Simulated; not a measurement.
# What r²SCAN and PBE0 cost for C2H6MoOS

C2H6MoOS (SMILES [CH3][Mo]([CH3])(=[O])=[S]) has 11 atoms, and is taken here as neutral and with spin multiplicity 3, which need not be its ground state. A run at the PBE0/def2-TZVPD level (254 basis functions) needed 75 s, on 2 threads of an Arm Neoverse V1. Every run below took under five minutes.

Neighbour distances: Mo–S 2.19 Å, Mo–O 1.64 Å, Mo–C 2.18 Å, C–H 1.09 to 1.10 Å. Single points, run with an electronic-structure code. Settings: unrestricted. Each run used 2 threads of an Arm Neoverse V1.
- r²SCAN-D4 (def2-SVP, 121 functions; no search from other starts; core potential): 11 s; energy −621.11783 hartree
- HF (STO-3G, 57 functions): 13 s; energy −4481.32094 hartree

No ratio is drawn from the two times, since the runs differ in settings. ⟨S²⟩ of the unrestricted determinant reaches 2.26, against 2.00 for a pure spin state.

Another geometry was used too. Neighbour distances: Mo–S 2.11 Å, Mo–O 1.66 Å, Mo–C 2.09 Å, C–H 1.10 to 1.11 Å. Single point, run with an electronic-structure code. Settings: def2-TZVPD (254 functions); unrestricted; core potential. PBE0 took 75 s on 2 threads of an Arm Neoverse V1. Result: energy −621.18730 hartree.

The PBE0/def2-TZVPD run was launched with `dft run input.yaml --threads 2 --pin off --max-ram 5220MiB --events-out events.jsonl --progress --plain --runs-dir runs`.

Times are wall-clock times, each measured once on a host shared with other jobs, which makes it rough. The program was a development build of December 2026, and later builds may differ in speed. Unless noted, its times include a search for a lower state from other starts. Results belong to these settings; their convergence is not shown here.
